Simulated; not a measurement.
# What LDA and r²SCAN cost for InGaAl2N4

The system is a crystal of composition InGaAl2N4. A relaxation of cell and atoms at the r²SCAN level (16 atoms, 6×6×6 k mesh) took 2.5 min, on 2 threads of an Intel Xeon 6975P-C (Granite Rapids). Every run below took under five minutes.

Starting cell: 16 atoms, space group P-42m, edges of 6.447 Å, angles of 89.7°, 120.2° and 120.2°, 11.81 Å³ per atom. Relaxation of cell and atoms, computed with an electronic-structure code. Settings: plane waves to 500 eV with PAW; a 6×6×6 k mesh; no spin polarisation. r²SCAN took 2.5 min on 2 threads of an Intel Xeon 6975P-C (Granite Rapids). Result: relaxed volume 11.82 Å³/atom, gap 2.37 eV.

Starting cell: 16 atoms, space group P-42m, edges of 6.389 Å, angles of 89.9°, 120.1° and 120.1°, 11.52 Å³ per atom. Relaxation of cell and atoms, computed with an electronic-structure code. Settings: plane waves to 420 eV with PAW; a 6×6×6 k mesh; no spin polarisation. LDA took 85 s on 2 threads of an AMD EPYC 7R43 (Zen 3). Result: relaxed volume 11.52 Å³/atom, gap 2.10 eV.

The r²SCAN run was launched with `dft run input.yaml --threads 2 --pin off --max-ram 5120MiB --backend cpu --events-out ev --progress --plain --runs-dir out`.

Times are wall-clock times, each measured once on a shared host, where other jobs can slow it. The times of the program are those of a development build of December 2026. Gaps are read on the k mesh, which can miss the band edges. Results belong to these settings; their convergence is not shown here.
